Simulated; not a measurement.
# Si2P3 at 2 levels of theory: results, times and hardware

The system is a crystal of composition Si2P3. A run at the r²SCAN level (5 atoms, 10×10×10 k mesh) took 1.8 min, on 1 thread of an Intel Xeon at 2.5 GHz (Skylake/Cascade Lake).

Cell: 5 atoms, space group Imm2, edges of 6.316 Å, angles of 148.3°, 60.6° and 129.8°, 20.19 Å³ per atom. Single points with forces and stress, run with an electronic-structure code. Settings: a 10×10×10 k mesh; no spin polarisation. Each run used 1 thread of an Intel Xeon at 2.5 GHz (Skylake/Cascade Lake).

| Method | Basis | Gap (eV) | Pressure (GPa) | Largest force (eV/Å) | Wall time | Notes |
| --- | --- | --- | --- | --- | --- | --- |
| PBE | PAW, 420 eV | none | 0.0 | 0.004 | 5.0 min | also bands on a path, DOS, Bader charges, populations and fields on a grid |
| r²SCAN | PAW, 500 eV | none | −1.4 | 0.251 | 1.8 min |  |

No ratio is drawn from the two times, since the runs differ in settings.

The r²SCAN run was launched with `dft run input.yaml --threads 1 --pin off --max-ram 2560MiB --backend cpu --events-out ev --progress --plain --runs-dir out`.

Each time is the wall time of a single run on a host shared with other jobs, which makes it rough. The program was a development build of December 2026, and later builds may differ in speed. The results hold for the settings shown, and need not be converged.
